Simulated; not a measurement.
# How long does CCSD(T) take for BSiHO?

BSiHO has 4 atoms, and is taken here as neutral and with spin multiplicity 5, which need not be its ground state. A run at the CCSD(T)/def2-QZVPP level (214 basis functions) needed 82 s, on 4 threads of an Arm Neoverse V1. Every run below took under five minutes.

Neighbour distances: Si–O 1.51 Å, B–Si 1.80 Å, B–H 1.18 Å. Single points, computed with an electronic-structure code. Settings: unrestricted.

| Method | Basis | Energy (hartree) | Correlation energy (hartree) | Wall time | Hardware | Notes |
| --- | --- | --- | --- | --- | --- | --- |
| PBE | cc-pVDZ (51 functions) | −389.58765 | – | 6.0 s | 1 thread, Arm Neoverse V2 |  |
| r²SCAN | cc-pVDZ (51 functions) | −389.78458 | – | 7.5 s | 1 thread, Arm Neoverse V2 | also forces |
| HF | cc-pVDZ (51 functions) | −388.81276 | – | 0.72 s | 1 thread, Arm Neoverse V2 |  |
| B3LYP | cc-pVDZ (51 functions) | −389.87534 | – | 1.4 s | 1 thread, Arm Neoverse V2 |  |
| BHLYP | cc-pVDZ (51 functions) | −389.81307 | – | 1.8 s | 1 thread, Arm Neoverse V2 |  |
| r²SCAN0 | cc-pVDZ (51 functions) | −389.77113 | – | 3.4 s | 1 thread, Arm Neoverse V2 |  |
| B2PLYP | cc-pVDZ (51 functions) | −389.63322 | – | 2.5 s | 1 thread, Arm Neoverse V2 | 7 frozen orbitals |
| RPA@PBE | cc-pVDZ (51 functions) | −389.27960 | −0.49073 | 10 s | 1 thread, Arm Neoverse V2 | 7 frozen orbitals |
| CCSD | cc-pVDZ (51 functions) | −389.11463 | −0.30187 | 7.0 s | 1 thread, Arm Neoverse V2 | 7 frozen orbitals |
| CCSD(T) | cc-pVDZ (51 functions) | −389.12345 | −0.31069 | 10 s | 1 thread, Arm Neoverse V2 | 7 frozen orbitals; also forces |
| CCSD(T) | def2-TZVPP (118 functions) | −389.27243 | −0.39082 | 33 s | 1 × NVIDIA H100 + 2 threads, AMD EPYC 7R13 (Zen 3) | 7 frozen orbitals |
| CCSD(T) | def2-QZVPP (214 functions) | −389.31325 | −0.41735 | 82 s | 4 threads, Arm Neoverse V1 | 7 frozen orbitals |
| CCSDT(Q) | cc-pVDZ (51 functions) | −389.12578 | −0.31302 | 60 s | 1 thread, Arm Neoverse V2 | 7 frozen orbitals |

No ratio to PBE/cc-pVDZ is drawn for the higher levels, because of different hardware or settings or searches for a lower state. CCSDT(Q)/cc-pVDZ lies 2.33 millihartree below CCSD(T)/cc-pVDZ.

The CCSD(T)/def2-QZVPP run was launched with `dft run in.yaml --threads 4 --pin off --events-out ev --progress --plain --max-ram 9574MiB`.

Times are wall-clock times, each measured once on a shared host, where other jobs can slow it. Other jobs may have used the GPU too. The program was a development build of December 2026, and later builds may differ in speed. Unless noted, its times include a search for a lower state from other starts. The results hold for the settings shown, and need not be converged.
